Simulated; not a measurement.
# What PBE and CCSD(T) cost for C3H5B

C3H5B has 9 atoms, and is taken here as neutral and with spin multiplicity 1. A run at the CCSD(T)/def2-TZVPP level (194 basis functions) finished in 39 s, on 2 threads of an Arm Neoverse V2. Every run below took under a minute.

Neighbour distances: C–C 1.25 to 1.39 Å, B–C 1.73 to 1.76 Å, C–H 1.07 to 1.08 Å, B–H 1.20 Å. Single points, computed with an electronic-structure code. Settings: def2-TZVPP (194 functions). Each one ran with 2 threads of an Arm Neoverse V2.

| Method | Energy (hartree) | Correlation energy (hartree) | HOMO–LUMO gap (eV) | Wall time | Notes |
| --- | --- | --- | --- | --- | --- |
| PBE-D4 | −141.93339 | – | – | 1.6 s |  |
| r²SCAN-D4 | −142.04091 | – | – | 3.0 s |  |
| B3LYP-D4 | −142.14706 | – | – | 2.1 s |  |
| PBE0-D4 | −141.95086 | – | 7.24 | 2.1 s |  |
| ωB97M-V | −142.05747 | – | – | 7.0 s |  |
| CCSD(T) | −141.79564 | −0.65675 | – | 39 s | 4 frozen orbitals |

With matching settings and hardware, r²SCAN-D4 took about 1.8 times as long as PBE-D4, ωB97M-V about 4.4 times and CCSD(T) about 24 times.

The CCSD(T) run was launched with `dft run in.yaml --threads 2 --pin off --events-out ev --progress --plain --max-ram 4352MiB`.

Each time is the wall time of a single run on a host shared with other jobs, which makes it rough. The times of the program are those of a development build of December 2026. Unless noted, its times include a search for a lower state from other starts. Results belong to these settings; their convergence is not shown here.
